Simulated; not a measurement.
# RuAl3: results and run times by method

The system is a crystal of composition RuAl3. A relaxation of cell and atoms at the r²SCAN level (4 atoms, 18×18×18 k mesh) needed 3.2 min, on 1 thread of an Intel Xeon Platinum 8488C (Sapphire Rapids).

Starting cell: 4 atoms, space group I4/mmm, edges of 4.928 Å, angles of 135.6°, 135.6° and 64.7°, 14.47 Å³ per atom. Relaxations of cell and atoms, run with an electronic-structure code. Settings: an 18×18×18 k mesh; no spin polarisation.

| Method | Basis | Relaxed volume (Å³/atom) | Gap (eV) | Wall time | Hardware |
| --- | --- | --- | --- | --- | --- |
| PBE | PAW, 420 eV | 14.46 | none | 4.3 min | 1 thread, Intel Xeon Platinum 8259CL (Cascade Lake) |
| r²SCAN | PAW, 500 eV | 14.16 | none | 3.2 min | 1 thread, Intel Xeon Platinum 8488C (Sapphire Rapids) |

No ratio is drawn from the two times, since the runs differ in hardware and settings.

The r²SCAN run was launched with `dft run input.yaml --threads 1 --pin off --max-ram 3072MiB --backend cpu --events-out ev --progress --plain --runs-dir out`.

Times are wall-clock times, each measured once on a shared host, where other jobs can slow it. The times of the program are those of a development build of December 2026. The results hold for the settings shown, and need not be converged.
